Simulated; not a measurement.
Timings for CH8O3Si2: PBE, CCSD(T) and more

CH8O3Si2 (SMILES C[SiH](O)[SiH](O)O) has 14 atoms, and is taken here as neutral and with spin multiplicity 1. A run at the CCSD(T)/def2-TZVPP level (320 basis functions) finished in 6.5 s, on one NVIDIA H100 GPU and 2 threads of an AMD EPYC 7R13 (Zen 3). Every run below took under ten seconds.

Neighbour distances include: Si–Si 2.35 Å, Si–O 1.65 to 1.67 Å, Si–C 1.87 Å, Si–H 1.49 Å. Single points, run with an electronic-structure code. Hardware for each run: one NVIDIA H100 GPU and 2 threads of an AMD EPYC 7R13 (Zen 3).

Method     Basis                       Energy (hartree)  Correlation energy (hartree)  HOMO–LUMO gap (eV)  Dipole (D)  Wall time  Notes
PBE-D4     def2-TZVPP (320 functions)  −847.28458        –                             5.26                1.45        3.4 s      also forces
r²SCAN-D4  def2-TZVPP (320 functions)  −847.69316        –                             5.90                1.49        3.5 s      also forces
B3LYP-D4   def2-TZVPP (320 functions)  −847.94289        –                             6.94                1.53        3.3 s      also forces
PBE0-D4    def2-TZVPP (320 functions)  −847.35008        –                             7.36                –           2.7 s
ωB97X-V    def2-TZVPP (320 functions)  −847.69803        –                             11.68               –           3.6 s
B2PLYP     def2-TZVPP (320 functions)  −847.45427        –                             –                   –           3.6 s      14 frozen orbitals
MP2        def2-QZVPP (608 functions)  −846.55201        −1.23240                      –                   –           4.6 s      14 frozen orbitals
CCSD(T)    def2-TZVPP (320 functions)  −846.51664        −1.22852                      –                   –           6.5 s      14 frozen orbitals

No ratio to PBE-D4/def2-TZVPP is drawn for the higher levels, because of different settings or a GPU on a shared host.

The CCSD(T)/def2-TZVPP run was launched with:
    dft run in.yaml --threads 2 --pin off --events-out ev --progress --plain --max-ram 22528MiB --backend cuda --devices 0, --max-vram 18GiB

Each time is the wall time of a single run on a host shared with other jobs, which makes it rough. Other jobs may have used the GPU too. The times of the program are those of a development build of December 2026. Unless noted, its times include a search for a lower state from other starts. Results belong to these settings; their convergence is not shown here.
